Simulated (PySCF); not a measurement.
# C5H7FO3: results and run times by method

C5H7FO3 (SMILES COC1OCC(F)C1=O) has 16 atoms, and is taken here as neutral and with spin multiplicity 1. An NMR calculation at the PBE0/pcSseg-1 level (188 basis functions) took 94 s in PySCF, on 1 thread of an Intel Xeon at 2.5 GHz.

Neighbour distances: C–F 1.37 Å, C–O 1.19 to 1.42 Å, C–C 1.53 to 1.54 Å, C–H 1.09 to 1.10 Å. NMR calculations, run with PySCF 2.14.0 (with in-house routines). Settings: density fitting.

| Method | Basis | Mean C shielding (ppm) | Mean H shielding (ppm) | HOMO–LUMO gap (eV) | Wall time | Hardware | Notes |
| --- | --- | --- | --- | --- | --- | --- | --- |
| BLYP | pcseg-1 (161 functions) | 78.0 | 27.36 | 3.31 | 28 s | 1 thread, Intel Xeon Platinum 8375C (Ice Lake) | continuum solvent, water; also field gradients and a triplet excitation |
| PBE0 | pcSseg-1 (188 functions) | 79.9 | 27.47 | 5.94 | 94 s | 1 thread, Intel Xeon at 2.5 GHz | also fields on a grid |

No ratio is drawn from the two times, since the runs differ in hardware and settings.

Times are wall-clock times, each measured once on a shared host, where other jobs can slow it. Results belong to these settings; their convergence is not shown here.
